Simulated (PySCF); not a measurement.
# What PBE0 and B3LYP cost for C4H10BO2

C4H10BO2 (SMILES C[BH-]1OCC(C)O1) has 17 atoms, and is taken here with a charge of −1 and with spin multiplicity 1. A TDDFT calculation at the B3LYP/def2-SVPD level (226 basis functions) took 71 s in PySCF, on 1 thread of an Arm Neoverse N1. Every run below took under five minutes.

Neighbour distances include: C–O 1.35 to 1.42 Å, B–O 1.44 to 1.55 Å, C–C 1.52 to 1.59 Å, B–C 1.65 Å. TDDFT calculation with polarisability and fields on a grid, run with PySCF 2.14.0 (with in-house routines). Settings: def2-SVPD (226 functions); density fitting. B3LYP (5 singlets and 2 triplets) took 71 s on 1 thread of an Arm Neoverse N1. Result: lowest singlet excitation 4.23 eV, HOMO–LUMO gap 4.92 eV.

The geometry is the same as above. NMR calculation with field gradients and fields on a grid, run with PySCF 2.14.0 (with in-house routines). Settings: pcSseg-1 (169 functions); density fitting. PBE0 took 48 s on 1 thread of an Arm Neoverse N1. Result: mean C shielding 122.0 ppm, mean H shielding 28.00 ppm, HOMO–LUMO gap 6.26 eV.

Times are wall-clock times, each measured once on a shared host, where other jobs can slow it. The results hold for the settings shown, and need not be converged.
